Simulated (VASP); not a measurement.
# The cost of calculations on O2F

The system is a crystal of composition O2F. A run at the r²SCAN level (3 atoms, 12×12×12 k mesh) took 4.0 min in VASP, with 1 MPI rank on an AMD EPYC 7R13 (Zen 3).

Cell: 3 atoms, space group Fm-3m, edges of 3.496 Å, angles of 60°, 10.07 Å³ per atom. Single points, run with VASP 6.6.1. Settings: plane waves to 520 eV with PAW (F, O); no spin polarisation.

| Method | k mesh | Gap (eV) | Pressure (GPa) | Wall time | Hardware | Notes |
| --- | --- | --- | --- | --- | --- | --- |
| PBE | 38×38×38 | none | 1.2 | 9.1 min | 1 MPI rank, AMD EPYC (Zen 5) | also fields on a grid |
| r²SCAN | 12×12×12 | none | −3.0 | 4.0 min | 1 MPI rank, AMD EPYC 7R13 (Zen 3) |  |

No ratio is drawn from the two times, since the runs differ in hardware and settings. The time of r²SCAN includes a first step with PBE, which took 50 s.

Each step of the r²SCAN run was launched with `mpirun -np 1 vasp_std > vasp.out`.

Times are wall-clock times, each measured once on a shared host, where other jobs can slow it. The results hold for the settings shown, and need not be converged.
